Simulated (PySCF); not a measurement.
# C2H4NOSi: results and run times by method

C2H4NOSi (SMILES C1=[N+]=[SiH]OC1) has 9 atoms, and is taken here with a charge of +1 and with spin multiplicity 1. A run at the PBE0-D3(BJ)/cc-pVTZ level (210 basis functions) needed 12 s in PySCF, on 1 thread of an Intel Xeon Platinum 8259CL (Cascade Lake). Every run below took under a minute.

Neighbour distances include: Si–O 1.62 Å, Si–N 1.70 Å, C–O 1.43 Å, C–N 1.29 Å. Single points, run with PySCF 2.14.0 (with in-house routines). Settings: density fitting. Each run used 1 thread of an Intel Xeon Platinum 8259CL (Cascade Lake).
- B3LYP-D3(BJ) (def2-TZVP, 185 functions): 10 s; energy −497.93411 hartree, HOMO–LUMO gap 5.11 eV
- PBE0-D3(BJ) (cc-pVTZ, 210 functions): 12 s; energy −497.54127 hartree, HOMO–LUMO gap 5.58 eV

No cost ratio is given, since the runs differ in settings.

Each time is the wall time of a single run on a host shared with other jobs, which makes it rough. Results belong to these settings; their convergence is not shown here.
